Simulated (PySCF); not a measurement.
# Timings for CH8Ge2S: PBE, B3LYP and more

CH8Ge2S (SMILES [CH3][GeH2][S][GeH3]) has 12 atoms, and is taken here as neutral and with spin multiplicity 1. An NMR calculation at the B3LYP/pcSseg-1 level (163 basis functions) finished in 24 s in PySCF, on 1 thread of an Intel Xeon Platinum 8259CL (Cascade Lake). Every run below took under a minute.

Neighbour distances: Ge–S 2.23 to 2.24 Å, Ge–C 1.95 Å, Ge–H 1.54 Å, C–H 1.10 Å. NMR calculations, computed with PySCF 2.14.0 (with in-house routines). Settings: pcSseg-1 (163 functions); density fitting. Hardware for each run: 1 thread of an Intel Xeon Platinum 8259CL (Cascade Lake).

| Method | Mean C shielding (ppm) | Mean H shielding (ppm) | HOMO–LUMO gap (eV) | Wall time |
| --- | --- | --- | --- | --- |
| KT3 | 181.6 | 28.24 | 5.15 | 39 s |
| PBE | 179.5 | 27.92 | 5.01 | 38 s |
| B3LYP | 178.9 | 28.23 | 6.60 | 24 s |
| CAM-B3LYP | 183.5 | 28.24 | 9.39 | 36 s |
| PBE0 | 185.0 | 28.11 | 7.08 | 23 s |

At the same numerical settings on the same kind of machine, PBE0 took about 0.61 times as long as PBE. A ratio under one can come from fewer iterations or a quieter host.

Times are wall-clock times, each measured once on a host shared with other jobs, which makes it rough. The results hold for the settings shown, and need not be converged.
